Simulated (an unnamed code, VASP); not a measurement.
# How long does r²SCAN take for Ti16Si31?

The system is a supercell of composition Ti16Si31. A relaxation of the atoms at the r²SCAN level (47 atoms, 4×4×4 k mesh) took 14 min in the unnamed code, on 8 threads of an Arm Neoverse V2.

Starting cell: 47 atoms, edges of 9.558, 8.226 and 8.522 Å, angles of 90°, 14.26 Å³ per atom. Relaxation of the atoms, run with the unnamed code. Settings: plane waves to 500 eV with PAW; a 4×4×4 k mesh; no spin polarisation. r²SCAN took 14 min on 8 threads of an Arm Neoverse V2. Result: no gap.

Another structure of this composition, at the start: 47 atoms, edges of 9.546, 8.236 and 8.523 Å, angles of 90°, 14.26 Å³ per atom. Relaxation of the atoms, run with VASP 6.6.1. Settings: plane waves to 520 eV with PAW (Si, Ti_sv); a 3×3×3 k mesh; no spin polarisation; PBE. Result: no gap.

The r²SCAN run was launched with `dft run input.yaml --threads 8 --pin off --max-ram 34816MiB --backend cpu --events-out ev --progress --plain --runs-dir out`.

Each time is the wall time of a single run on a host shared with other jobs, which makes it rough. The unnamed code was a development build of December 2026, and later builds may differ in speed. Results belong to these settings; their convergence is not shown here.
